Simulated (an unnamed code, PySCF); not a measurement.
# What r²SCAN and CCSD(T) cost for C5H11Al

C5H11Al (SMILES CC1C[CH2][AlH][CH2]1) has 17 atoms, and is taken here as neutral and with spin multiplicity 1. A run at the CCSD(T)/def2-SVP level (143 basis functions) needed 23 s in the unnamed code, on 4 threads of an Arm Neoverse V1.

Neighbour distances: Al–C 1.97 Å, C–C 1.53 to 1.55 Å, Al–H 1.59 Å, C–H 1.10 to 1.11 Å. Single points, run with the unnamed code. Each one ran with 4 threads of an Arm Neoverse V1.

| Method | Basis | Energy (hartree) | Correlation energy (hartree) | Wall time | Notes |
| --- | --- | --- | --- | --- | --- |
| MP2 | def2-TZVPP (351 functions) | −438.67510 | −0.94959 | 9.3 s | 10 frozen orbitals |
| CCSD(T) | def2-SVP (143 functions) | −438.31127 | −0.87874 | 23 s | 10 frozen orbitals |

No cost ratio is given, since the runs differ in settings.

Another geometry was used too. Neighbour distances: Al–C 1.97 Å, C–C 1.52 to 1.54 Å, Al–H 1.59 Å, C–H 1.10 to 1.11 Å. NMR calculation, computed with PySCF 2.14.0 (with in-house routines). Settings: pcSseg-1 (164 functions); density fitting; continuum solvent, water; PBE0. Result: mean C shielding 157.5 ppm, mean H shielding 30.04 ppm, HOMO–LUMO gap 6.33 eV.

Another geometry was used too. Neighbour distances: Al–C 2.00 Å, C–C 1.52 to 1.55 Å, Al–H 1.54 Å, C–H 1.09 to 1.10 Å. Single point, run with the unnamed code. Settings: def2-SVP (143 functions); no search from other starts. r²SCAN-D4 took 2.4 s on 4 threads of an Arm Neoverse V1. Result: energy −439.19774 hartree.

The CCSD(T)/def2-SVP run was launched with `dft run input.yaml --threads 4 --pin off --max-ram 7830MiB --events-out events.jsonl --progress --plain --runs-dir runs`.

Times are wall-clock times, each measured once on a host shared with other jobs, which makes it rough. The times of the unnamed code are those of a development build of December 2026. Unless noted, its times include a search for a lower state from other starts. Results belong to these settings; their convergence is not shown here.
